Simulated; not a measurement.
# Timings for GaH4SeO2: r²SCAN, CCSD(T) and more

GaH4SeO2 (SMILES [OH][Ga]([OH2+])[SeH]) has 8 atoms, and is taken here with a charge of +1 and with spin multiplicity 1. A run at the CCSD(T)/def2-SVP level (112 basis functions) finished in 27 s, on 2 threads of an Arm Neoverse N1. Every run below took under a minute.

Neighbour distances: Ga–Se 2.26 Å, Ga–O 1.74 to 1.97 Å, Se–H 1.48 Å, O–H 0.97 Å. Single points, run with an electronic-structure code. Each one ran with 2 threads of an Arm Neoverse N1.

| Method | Basis | Energy (hartree) | Correlation energy (hartree) | HOMO–LUMO gap (eV) | Wall time | Notes |
| --- | --- | --- | --- | --- | --- | --- |
| PBE0 | def2-TZVPD (227 functions) | −4478.46629 | – | 5.90 | 18 s | also forces |
| MP2 | def2-TZVPP (214 functions) | −4476.05386 | −0.97485 | – | 9.9 s | 20 frozen orbitals |
| CCSD(T) | def2-SVP (112 functions) | −4475.18979 | −0.85104 | – | 27 s | 20 frozen orbitals |

No ratio to PBE0/def2-TZVPD is drawn for MP2/def2-TZVPP or CCSD(T)/def2-SVP, since the runs differ in settings.

Another geometry was used too. Neighbour distances: Ga–Se 2.30 Å, Ga–O 1.69 to 2.16 Å, Se–H 1.46 Å, O–H 0.96 to 0.97 Å. Single point, computed with an electronic-structure code. Settings: def2-SVP (112 functions); no search from other starts. r²SCAN-D4 took 3.9 s on 2 threads of an Arm Neoverse N1. Result: energy −4478.32898 hartree.

The CCSD(T)/def2-SVP run was launched with `dft run input.yaml --threads 2 --pin off --max-ram 4350MiB --events-out events.jsonl --progress --plain --runs-dir runs`.

Each time is the wall time of a single run on a shared host, where other jobs can slow it. The program was a development build of December 2026, and later builds may differ in speed. Unless noted, its times include a search for a lower state from other starts. The results hold for the settings shown, and need not be converged.
